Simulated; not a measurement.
# C2H6B2F4: results and run times by method

C2H6B2F4 (SMILES CB(F)F.CB(F)F) has 14 atoms, and is taken here as neutral and with spin multiplicity 1. A run at the r²SCAN-D4/def2-SVP level (142 basis functions) needed 3.3 s, on 2 threads of an Arm Neoverse V1. Every run below took under ten seconds.

Neighbour distances: B–F 1.32 Å, B–C 1.57 Å, C–H 1.09 Å. No bond of normal length joins CH3BF2 and CH3BF2, which come within 2.80 Å. Single points, computed with an electronic-structure code. Each run used 2 threads of an Arm Neoverse V1.
- r²SCAN-D4 (def2-SVP, 142 functions; no search from other starts): 3.3 s; energy −528.51320 hartree, HOMO–LUMO gap 8.81 eV
- HF (STO-3G, 46 functions): 0.30 s; energy −519.46454 hartree

No ratio is drawn from the two times, since the runs differ in settings.

The r²SCAN-D4/def2-SVP run was launched with `dft run input.yaml --threads 2 --pin off --max-ram 6090MiB --events-out events.jsonl --progress --plain --runs-dir runs`.

Times are wall-clock times, each measured once on a host shared with other jobs, which makes it rough. The program was a development build of December 2026, and later builds may differ in speed. Unless noted, its times include a search for a lower state from other starts. The results hold for the settings shown, and need not be converged.
